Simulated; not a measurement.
How long does r²SCAN take for RbAsF6?

The system is a periodic cell of composition RbAsF6. A relaxation of cell and atoms at the r²SCAN+rVV10 level (8 atoms, 6×6×4 k mesh) took 5.5 min, on 4 threads of an Arm Neoverse V1. Every run below took under ten minutes.

Starting cell: 8 atoms, edges of 4.365, 4.365 and 9.403 Å, angles of 90°, 90° and 102.2°, 21.89 Å³ per atom. Relaxation of cell and atoms, computed with an electronic-structure code. Settings: plane waves to 500 eV with PAW; a 6×6×4 k mesh; no spin polarisation. r²SCAN+rVV10 took 5.5 min on 4 threads of an Arm Neoverse V1. Result: relaxed volume 20.75 Å³/atom, no gap.

Starting cell: 8 atoms, edges of 3.970, 3.970 and 7.519 Å, angles of 90°, 90° and 89.5°, 14.82 Å³ per atom. Relaxation of cell and atoms, computed with an electronic-structure code. Settings: plane waves to 420 eV with PAW; a 6×6×4 k mesh; no spin polarisation. PBEsol took 5.3 min on 4 threads of an Arm Neoverse V1. Result: relaxed volume 21.89 Å³/atom, no gap.

The r²SCAN+rVV10 run was launched with:
    dft run input.yaml --threads 4 --pin off --max-ram 4608MiB --backend cpu --events-out ev --progress --plain --runs-dir out

Each time is the wall time of a single run on a host shared with other jobs, which makes it rough. The times of the program are those of a development build of December 2026. Results belong to these settings; their convergence is not shown here.
